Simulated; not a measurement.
# What PBE and CCSD(T) cost for CNP

CNP has 3 atoms, and is taken here with a charge of +1 and with spin multiplicity 2. A run at the CCSD(T)/def2-QZVPP level (184 basis functions) needed 63 s, on 4 threads of an Arm Neoverse V1. Every run below took under five minutes.

Neighbour distances: P–N 1.63 Å, C–N 1.20 Å. Single points, run with an electronic-structure code. Settings: unrestricted.

| Method | Basis | Energy (hartree) | Correlation energy (hartree) | Wall time | Hardware | Notes |
| --- | --- | --- | --- | --- | --- | --- |
| BLYP | def2-QZVPP (184 functions) | −433.81459 | – | 32 s | 1 thread, Arm Neoverse V1 |  |
| PBE | def2-QZVPP (184 functions) | −433.54764 | – | 28 s | 1 thread, Arm Neoverse V1 |  |
| B97M-V | def2-QZVPP (184 functions) | −433.71501 | – | 64 s | 1 thread, Arm Neoverse V1 |  |
| r²SCAN | def2-QZVPP (184 functions) | −433.72833 | – | 70 s | 1 thread, Arm Neoverse V1 |  |
| HF | def2-QZVPP (184 functions) | −432.72432 | – | 21 s | 1 thread, Arm Neoverse V1 |  |
| B3LYP | def2-QZVPP (184 functions) | −433.83443 | – | 12 s | 1 thread, Arm Neoverse V1 |  |
| PBE0 | def2-QZVPP (184 functions) | −433.56812 | – | 11 s | 1 thread, Arm Neoverse V1 |  |
| ωB97M-V | def2-QZVPP (184 functions) | −433.77612 | – | 22 s | 1 thread, Arm Neoverse V1 |  |
| B2PLYP | def2-QZVPP (184 functions) | −433.63127 | – | 19 s | 1 thread, Arm Neoverse V1 | 7 frozen orbitals |
| RPA@PBE | cc-pVDZ (46 functions) | −433.18770 | −0.55027 | 6.0 s | 1 thread, AMD EPYC 7R13 (Zen 3) | 7 frozen orbitals |
| CCSD(T) | def2-QZVPP (184 functions) | −433.19158 | −0.46725 | 63 s | 4 threads, Arm Neoverse V1 | 7 frozen orbitals |
| CCSDT(Q) | cc-pVDZ (46 functions) | −433.04104 | −0.37038 | 17 s | 1 × NVIDIA H100 + 2 threads, AMD EPYC 7R13 (Zen 3) | 7 frozen orbitals |

No ratio to PBE/def2-QZVPP is drawn for the higher levels, because of different hardware or settings or searches for a lower state.

The CCSD(T)/def2-QZVPP run was launched with `dft run in.yaml --threads 4 --pin off --events-out ev --progress --plain --max-ram 9574MiB`.

Each time is the wall time of a single run on a shared host, where other jobs can slow it. Other jobs may have used the GPU too. The program was a development build of December 2026, and later builds may differ in speed. Unless noted, its times include a search for a lower state from other starts. The results hold for the settings shown, and need not be converged.
